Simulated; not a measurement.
# The cost of calculations on Pd3Bi

The system is a crystal of composition Pd3Bi. A relaxation of cell and atoms at the r²SCAN level (4 atoms, 12×12×12 k mesh) took 1.9 min, on 1 thread of an Arm Neoverse V1. Every run below took under five minutes.

Starting cell: 4 atoms, space group Fm-3m, edges of 4.615 Å, angles of 60°, 17.37 Å³ per atom. Relaxations of cell and atoms, computed with an electronic-structure code. Settings: no spin polarisation.

| Method | Basis | k mesh | Relaxed volume (Å³/atom) | Gap (eV) | Wall time | Hardware |
| --- | --- | --- | --- | --- | --- | --- |
| PBE | PAW, 420 eV | 4×4×4 | 17.91 | none | 8.2 s | 1 thread, Arm Neoverse V1 |
| PBEsol | PAW, 420 eV | 8×8×8 | 16.92 | none | 11 s | 2 threads, AMD EPYC 7R43 (Zen 3) |
| r²SCAN | PAW, 500 eV | 12×12×12 | 17.37 | none | 1.9 min | 1 thread, Arm Neoverse V1 |

No ratio to PBE is drawn for r²SCAN, since the runs differ in settings.

The r²SCAN run was launched with `dft run input.yaml --threads 1 --pin off --max-ram 3072MiB --backend cpu --events-out ev --progress --plain --runs-dir out`.

Times are wall-clock times, each measured once on a host shared with other jobs, which makes it rough. The times of the program are those of a development build of December 2026. The results hold for the settings shown, and need not be converged.
